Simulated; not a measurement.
# C3H7CdFO: results and run times by method

C3H7CdFO (SMILES CC(C)[O][Cd][F]) has 13 atoms, and is taken here as neutral and with spin multiplicity 1. A run at the CCSD(T)/def2-SVP level (136 basis functions) needed 25 s, on 4 threads of an Intel Xeon Platinum 8488C (Sapphire Rapids).

Neighbour distances include: Cd–F 1.93 Å, Cd–O 1.96 Å, C–O 1.41 Å, C–C 1.52 Å. Single points, computed with an electronic-structure code. Settings: core potential. Hardware for each run: 4 threads of an Intel Xeon Platinum 8488C (Sapphire Rapids).

| Method | Basis | Energy (hartree) | Correlation energy (hartree) | HOMO–LUMO gap (eV) | Dipole (D) | Wall time | Notes |
| --- | --- | --- | --- | --- | --- | --- | --- |
| LDA | def2-TZVPP (309 functions) | −458.92459 | – | 3.33 | – | 1.6 s |  |
| BLYP-D4 | def2-TZVPP (309 functions) | −461.40230 | – | 3.37 | – | 2.6 s |  |
| B97M-V | def2-TZVPP (309 functions) | −461.44737 | – | 3.89 | – | 8.0 s |  |
| r²SCAN-D4 | def2-TZVPP (309 functions) | −461.41695 | – | 3.94 | 2.44 | 4.4 s | also forces |
| CAM-B3LYP-D4 | def2-TZVPP (309 functions) | −461.36969 | – | 8.15 | – | 4.1 s |  |
| HSE06-D4 | def2-TZVPP (309 functions) | −461.16651 | – | 5.03 | – | 4.8 s |  |
| PBE0-D4 | def2-TZVPP (309 functions) | −461.18290 | – | 5.80 | – | 3.4 s |  |
| B2PLYP | def2-TZVPP (309 functions) | −461.21054 | – | – | – | 8.5 s | 5 frozen orbitals |
| MP2 | def2-TZVPP (309 functions) | −460.70765 | −1.73226 | – | – | 5.5 s | 5 frozen orbitals |
| RPA@PBE | def2-TZVPP (309 functions) | −461.45646 | −2.57050 | – | – | 8.0 s | 5 frozen orbitals |
| CCSD(T) | def2-SVP (136 functions) | −459.82555 | −1.23796 | – | – | 25 s | 5 frozen orbitals |

At the same numerical settings on the same kind of machine, B2PLYP/def2-TZVPP took about 5.5 times as long as LDA/def2-TZVPP, MP2/def2-TZVPP about 3.6 times and RPA@PBE/def2-TZVPP about 5.2 times. No ratio to LDA/def2-TZVPP is drawn for r²SCAN-D4/def2-TZVPP or CCSD(T)/def2-SVP, since the runs differ in settings.

The CCSD(T)/def2-SVP run was launched with `dft run in.yaml --threads 4 --pin off --events-out ev --progress --plain --max-ram 11315MiB`.

Each time is the wall time of a single run on a host shared with other jobs, which makes it rough. The times of the program are those of a development build of December 2026. Unless noted, its times include a search for a lower state from other starts. Results belong to these settings; their convergence is not shown here.
